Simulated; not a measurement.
# The cost of calculations on CH8AlNSi

CH8AlNSi has 12 atoms, and is taken here as neutral and with spin multiplicity 1. A run at the CCSD(T)/def2-TZVPP level (258 basis functions) finished in 67 s, on 4 threads of an Arm Neoverse V2.

Neighbour distances include: Al–Si 2.45 Å, Al–N 2.00 Å, Al–C 1.95 Å, C–N 1.52 Å. Single points, computed with an electronic-structure code. Each run used 4 threads of an Arm Neoverse V2.

| Method | Basis | Energy (hartree) | Correlation energy (hartree) | HOMO–LUMO gap (eV) | Dipole (D) | Wall time | Notes |
| --- | --- | --- | --- | --- | --- | --- | --- |
| PBE-D4 | def2-TZVPP (258 functions) | −629.22141 | – | 4.52 | 3.82 | 1.9 s | also forces |
| r²SCAN-D4 | def2-TZVPP (258 functions) | −629.52336 | – | 5.06 | 3.82 | 3.7 s | also forces |
| PBE0-D4 | def2-TZVPP (258 functions) | −629.28766 | – | 6.45 | – | 2.2 s |  |
| ωB97M-V | def2-TZVPP (258 functions) | −629.53449 | – | 10.10 | 3.72 | 8.5 s | also forces |
| ωB97X-V | def2-TZVPP (258 functions) | −629.52110 | – | 10.63 | – | 6.5 s |  |
| B2PLYP | def2-TZVPP (258 functions) | −629.30637 | – | – | – | 3.9 s | 12 frozen orbitals |
| MP2 | def2-QZVPP (494 functions) | −628.53279 | −0.64567 | – | – | 15 s | 12 frozen orbitals |
| CCSD(T) | def2-TZVPP (258 functions) | −628.55170 | −0.68513 | – | – | 67 s | 12 frozen orbitals |

At the same numerical settings on the same kind of machine, r²SCAN-D4/def2-TZVPP took about 1.9 times as long as PBE-D4/def2-TZVPP, and ωB97M-V/def2-TZVPP about 4.4 times. No ratio to PBE-D4/def2-TZVPP is drawn for the other higher levels, since the runs differ in settings.

The CCSD(T)/def2-TZVPP run was launched with `dft run in.yaml --threads 4 --pin off --events-out ev --progress --plain --max-ram 10444MiB`.

Times are wall-clock times, each measured once on a host shared with other jobs, which makes it rough. The program was a development build of December 2026, and later builds may differ in speed. Unless noted, its times include a search for a lower state from other starts. Results belong to these settings; their convergence is not shown here.
